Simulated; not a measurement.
# Timings for CH8B2Sn: r²SCAN, CCSD(T) and more

CH8B2Sn has 12 atoms, and is taken here as neutral and with spin multiplicity 1. A run at the CCSD(T)/def2-SVP level (108 basis functions) needed 13 s, on 2 threads of an Arm Neoverse V1. Every run below took under a minute.

Neighbour distances include: B–Sn 2.21 to 2.27 Å, B–C 1.56 Å, Sn–H 1.77 Å, C–H 1.11 to 1.12 Å. Single points, computed with an electronic-structure code. Settings: core potential. Each run used 2 threads of an Arm Neoverse V1.
- MP2 (def2-TZVPP, 255 functions; 7 frozen orbitals): 6.6 s; energy −305.93021 hartree, correlation energy −0.73290 hartree
- CCSD(T) (def2-SVP, 108 functions; 7 frozen orbitals): 13 s; energy −305.61415 hartree, correlation energy −0.52266 hartree

No cost ratio is given, since the runs differ in settings.

Another geometry was used too. Neighbour distances include: B–Sn 2.34 to 2.36 Å, B–C 1.57 Å, Sn–H 1.83 Å, C–H 1.09 Å. Single point, run with an electronic-structure code. Settings: def2-SVP (108 functions); no search from other starts; core potential. r²SCAN-D4 took 2.1 s on 2 threads of an Arm Neoverse V1. Result: energy −306.77396 hartree.

The CCSD(T)/def2-SVP run was launched with `dft run input.yaml --threads 2 --pin off --max-ram 4350MiB --events-out events.jsonl --progress --plain --runs-dir runs`.

Each time is the wall time of a single run on a shared host, where other jobs can slow it. The times of the program are those of a development build of December 2026. Unless noted, its times include a search for a lower state from other starts. Results belong to these settings; their convergence is not shown here.
